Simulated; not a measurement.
How long does PBE0 take for InNH2O?

InNH2O (SMILES [NH2+]1[O+]=[In-2]1) has 5 atoms, and is taken here as neutral and with spin multiplicity 3, which need not be its ground state. A run at the PBE0/def2-TZVPD level (151 basis functions) needed 24 s, on 1 thread of an Intel Xeon at 2.5 GHz (Skylake/Cascade Lake).

Neighbour distances: In–O 2.13 Å, In–N 2.44 Å, N–O 1.43 Å, N–H 1.03 Å. Single point, run with an electronic-structure code. Settings: def2-TZVPD (151 functions); unrestricted; core potential. PBE0 took 24 s on 1 thread of an Intel Xeon at 2.5 GHz (Skylake/Cascade Lake). Result: energy −321.08922 hartree.

Another geometry was used too. Neighbour distances: In–O 2.13 Å, In–N 2.48 Å, N–O 1.45 Å, N–H 1.02 Å. Single point, run with an electronic-structure code. Settings: def2-SVP (64 functions); unrestricted; no search from other starts; core potential. r²SCAN-D4 took 4.8 s on 1 thread of an Intel Xeon at 2.5 GHz (Skylake/Cascade Lake). Result: energy −321.07121 hartree.

The PBE0/def2-TZVPD run was launched with:
    dft run input.yaml --threads 1 --pin off --max-ram 2610MiB --events-out events.jsonl --progress --plain --runs-dir runs

Each time is the wall time of a single run on a shared host, where other jobs can slow it. The times of the program are those of a development build of December 2026. Unless noted, its times include a search for a lower state from other starts. The results hold for the settings shown, and need not be converged.
